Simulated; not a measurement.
# C2H4OSi: results and run times by method

C2H4OSi has 8 atoms, and is taken here as neutral and with spin multiplicity 1. A run at the CCSD(T)/def2-TZVPP level (191 basis functions) took 53 s, on 2 threads of an Arm Neoverse V1. Every run below took under a minute.

Neighbour distances include: Si–C 1.80 to 1.81 Å, C–O 1.33 Å, C–C 1.34 Å, Si–H 1.49 Å. Single points, computed with an electronic-structure code. Settings: def2-TZVPP (191 functions). Each one ran with 2 threads of an Arm Neoverse V1.

| Method | Energy (hartree) | Correlation energy (hartree) | HOMO–LUMO gap (eV) | Wall time | Notes |
| --- | --- | --- | --- | --- | --- |
| PBE-D4 | −443.00501 | – | – | 2.2 s |  |
| r²SCAN-D4 | −443.21988 | – | – | 4.4 s |  |
| B3LYP-D4 | −443.36063 | – | – | 3.1 s |  |
| PBE0-D4 | −443.03653 | – | 7.20 | 3.0 s |  |
| ωB97M-V | −443.25101 | – | – | 9.5 s |  |
| CCSD(T) | −442.57821 | −0.72620 | – | 53 s | 8 frozen orbitals |

On like hardware and at like settings, r²SCAN-D4 took about 2.0 times as long as PBE-D4, ωB97M-V about 4.4 times and CCSD(T) about 24 times.

The CCSD(T) run was launched with `dft run in.yaml --threads 2 --pin off --events-out ev --progress --plain --max-ram 4352MiB`.

Times are wall-clock times, each measured once on a shared host, where other jobs can slow it. The program was a development build of December 2026, and later builds may differ in speed. Unless noted, its times include a search for a lower state from other starts. The results hold for the settings shown, and need not be converged.
